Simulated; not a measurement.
How long does r²SCAN take for BaZn2Sn2?

The system is a crystal of composition BaZn2Sn2. A relaxation of cell and atoms at the r²SCAN level (10 atoms, 8×8×4 k mesh) finished in 7.2 min, on 1 thread of an Arm Neoverse V2.

Starting cell: 10 atoms, space group P4/nmm, edges of 4.782, 4.782 and 11.274 Å, angles of 90°, 25.78 Å³ per atom. Relaxations of cell and atoms, computed with an electronic-structure code. Settings: an 8×8×4 k mesh; no spin polarisation. Hardware for each run: 1 thread of an Arm Neoverse V2.

Method  Basis        Relaxed volume (Å³/atom)  Gap (eV)  Wall time
PBE     PAW, 420 eV  26.29                     none      5.0 min
r²SCAN  PAW, 500 eV  25.60                     none      7.2 min

No ratio is drawn from the two times, since the runs differ in settings.

The r²SCAN run was launched with:
    dft run input.yaml --threads 1 --pin off --max-ram 2560MiB --backend cpu --events-out ev --progress --plain --runs-dir out

Each time is the wall time of a single run on a shared host, where other jobs can slow it. The times of the program are those of a development build of December 2026. Results belong to these settings; their convergence is not shown here.
